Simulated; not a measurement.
# B5N3H8 at 4 levels of theory: results, times and hardware

B5N3H8 (SMILES BB1NBNBN1B) has 16 atoms, and is taken here as neutral and with spin multiplicity 1. A run at the CCSD(T)/def2-SVP level (152 basis functions) finished in 2.0 min, on 2 threads of an Intel Xeon at 2.5 GHz (Skylake/Cascade Lake). Every run below took under five minutes.

Neighbour distances: B–N 1.40 to 1.48 Å, B–B 1.70 Å, N–H 1.01 Å, B–H 1.20 to 1.25 Å. Single points, computed with an electronic-structure code. Each run used 2 threads of an Intel Xeon at 2.5 GHz (Skylake/Cascade Lake).
- PBE0 (def2-SVPD, 224 functions; also forces): 33 s; energy −292.97534 hartree, HOMO–LUMO gap 6.60 eV, dipole 2.04 D
- MP2 (def2-TZVPP, 360 functions; 8 frozen orbitals): 56 s; energy −292.87158 hartree, correlation energy −1.09835 hartree
- CCSD(T) (def2-SVP, 152 functions; 8 frozen orbitals): 2.0 min; energy −292.45478 hartree, correlation energy −1.00082 hartree

No ratio to PBE0/def2-SVPD is drawn for MP2/def2-TZVPP or CCSD(T)/def2-SVP, since the runs differ in settings.

Another geometry was used too. Neighbour distances: B–N 1.41 to 1.46 Å, B–B 1.66 Å, N–H 1.01 Å, B–H 1.17 to 1.18 Å. Single point, computed with an electronic-structure code. Settings: def2-SVP (152 functions); no search from other starts. r²SCAN-D4 took 11 s on 2 threads of an Intel Xeon at 2.5 GHz (Skylake/Cascade Lake). Result: energy −293.13744 hartree, HOMO–LUMO gap 5.03 eV.

The CCSD(T)/def2-SVP run was launched with `dft run input.yaml --threads 2 --pin off --max-ram 5220MiB --events-out events.jsonl --progress --plain --runs-dir runs`.

Each time is the wall time of a single run on a host shared with other jobs, which makes it rough. The program was a development build of December 2026, and later builds may differ in speed. Unless noted, its times include a search for a lower state from other starts. The results hold for the settings shown, and need not be converged.
